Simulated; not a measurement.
# Timings for C2H8B6: PBE, CCSD(T) and more

C2H8B6 has 16 atoms, and is taken here as neutral and with spin multiplicity 1. A run at the CCSD(T)/def2-SVP level (152 basis functions) finished in 51 s, on 4 threads of an Intel Xeon at 2.5 GHz, building on an earlier run.

Neighbour distances include: C–C 1.45 Å, B–C 1.59 to 1.73 Å, B–B 1.63 to 1.92 Å, C–H 1.10 Å. Single points, computed with an electronic-structure code. Settings: no search from other starts. Each run used 4 threads of an Intel Xeon at 2.5 GHz.

| Method | Basis | Energy (hartree) | Correlation energy (hartree) | HOMO–LUMO gap (eV) | Dipole (D) | Wall time | Notes |
| --- | --- | --- | --- | --- | --- | --- | --- |
| PBE-D4 | def2-TZVP (296 functions) | −229.88277 | – | 3.46 | – | 11 s | started from an earlier run |
| r²SCAN-D4 | def2-TZVP (296 functions) | −230.08160 | – | 3.83 | 3.99 | 19 s | started from an earlier run; also forces |
| HF | 6-31G (88 functions) | −228.33481 | – | 11.82 | – | 3.6 s |  |
| B3LYP-D4 | def2-TZVP (296 functions) | −230.25213 | – | 5.16 | – | 18 s | started from an earlier run |
| PBE0-D4 | def2-TZVP (296 functions) | −229.93816 | – | 5.47 | – | 15 s | started from an earlier run |
| r²SCAN0-D4 | def2-TZVP (296 functions) | −230.07503 | – | 5.68 | – | 21 s | started from an earlier run |
| MP2 | def2-TZVP (296 functions) | −229.51400 | −0.98401 | – | – | 28 s | 8 frozen orbitals; started from an earlier run |
| RPA@PBE | def2-TZVP (296 functions) | −230.08592 | −1.61292 | – | – | 35 s | 8 frozen orbitals; started from an earlier run |
| CCSD(T) | def2-SVP (152 functions) | −229.23110 | −0.93173 | – | – | 51 s | 8 frozen orbitals; started from an earlier run |

No ratio to PBE-D4/def2-TZVP is drawn for the higher levels, because of different settings or a start from an earlier run.

The CCSD(T)/def2-SVP run was launched with `dft run in.yaml --threads 4 --pin off --events-out ev --progress --plain --max-ram 4787MiB`.

Each time is the wall time of a single run on a shared host, where other jobs can slow it. The times of the program are those of a development build of December 2026. The results hold for the settings shown, and need not be converged.
